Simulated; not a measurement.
# CH4GeSn: results and run times by method

CH4GeSn has 7 atoms, and is taken here as neutral and with spin multiplicity 1. A run at the r²SCAN-D4/def2-SVP level (92 basis functions) needed 1.8 s, on 2 threads of an Intel Xeon at 2.7 GHz.

Neighbour distances include: Sn–C 2.24 Å, Ge–C 2.01 Å, Sn–H 1.80 Å, Ge–H 1.62 Å. Single points, run with an electronic-structure code. Each run used 2 threads of an Intel Xeon at 2.7 GHz.

| Method | Basis | Energy (hartree) | Wall time | Notes |
| --- | --- | --- | --- | --- |
| r²SCAN-D4 | def2-SVP (92 functions) | −2331.49354 | 1.8 s | no search from other starts; core potential |
| HF | STO-3G (54 functions) | −8054.66613 | 1.3 s |  |

No cost ratio is given, since the runs differ in settings.

The r²SCAN-D4/def2-SVP run was launched with `dft run input.yaml --threads 2 --pin off --max-ram 4350MiB --events-out events.jsonl --progress --plain --runs-dir runs`.

Each time is the wall time of a single run on a shared host, where other jobs can slow it. The program was a development build of December 2026, and later builds may differ in speed. Unless noted, its times include a search for a lower state from other starts. Results belong to these settings; their convergence is not shown here.
